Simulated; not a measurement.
Timings for Ga2Br2F4: HF and r²SCAN

Ga2Br2F4 (SMILES [F][Ga-]1([F])[F+][Ga-]([F])([Br])[Br+]1) has 8 atoms, and is taken here as neutral and with spin multiplicity 1. A run at the r²SCAN-D4/def2-SVP level (184 basis functions) took 3.3 s, on 2 threads of an Intel Xeon 6975P-C (Granite Rapids). Every run below took under ten seconds.

Neighbour distances: Ga–Br 2.25 to 2.59 Å, Ga–F 1.73 to 2.01 Å. Single points, computed with an electronic-structure code. Hardware for each run: 2 threads of an Intel Xeon 6975P-C (Granite Rapids).

Method     Basis                     Energy (hartree)  HOMO–LUMO gap (eV)  Wall time  Notes
r²SCAN-D4  def2-SVP (184 functions)  −9396.09890       5.20                3.3 s      no search from other starts
HF         STO-3G (92 functions)     −9283.48376       –                   1.2 s

No ratio is drawn from the two times, since the runs differ in settings.

The r²SCAN-D4/def2-SVP run was launched with:
    dft run input.yaml --threads 2 --pin off --max-ram 6090MiB --events-out events.jsonl --progress --plain --runs-dir runs

Times are wall-clock times, each measured once on a host shared with other jobs, which makes it rough. The program was a development build of December 2026, and later builds may differ in speed. Unless noted, its times include a search for a lower state from other starts. The results hold for the settings shown, and need not be converged.
